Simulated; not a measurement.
# The cost of calculations on CsLiCl2

The system is a crystal of composition CsLiCl2. A relaxation of cell and atoms at the r²SCAN+rVV10 level (4 atoms, 6×6×6 k mesh) finished in 69 s, on 2 threads of an AMD EPYC 7R13 (Zen 3).

Starting cell: 4 atoms, space group R3m, edges of 8.605 Å, angles of 29.4°, 34.07 Å³ per atom. Relaxation of cell and atoms, run with an electronic-structure code. Settings: plane waves to 500 eV with PAW; a 6×6×6 k mesh; no spin polarisation. r²SCAN+rVV10 took 69 s on 2 threads of an AMD EPYC 7R13 (Zen 3). Result: relaxed volume 33.20 Å³/atom, gap 4.48 eV.

Starting cell: 4 atoms, space group R3m, edges of 7.473 Å, angles of 33.6°, 28.39 Å³ per atom. Relaxation of cell and atoms, computed with an electronic-structure code. Settings: plane waves to 420 eV with PAW; a 6×6×6 k mesh; no spin polarisation. PBEsol took 21 s on 2 threads of an AMD EPYC 7R13 (Zen 3). Result: relaxed volume 34.07 Å³/atom, gap 4.10 eV.

The r²SCAN+rVV10 run was launched with `dft run input.yaml --threads 2 --pin off --max-ram 18432MiB --backend cpu --events-out ev --progress --plain --runs-dir out`.

Each time is the wall time of a single run on a shared host, where other jobs can slow it. The program was a development build of December 2026, and later builds may differ in speed. Gaps are read on the k mesh, which can miss the band edges. Results belong to these settings; their convergence is not shown here.
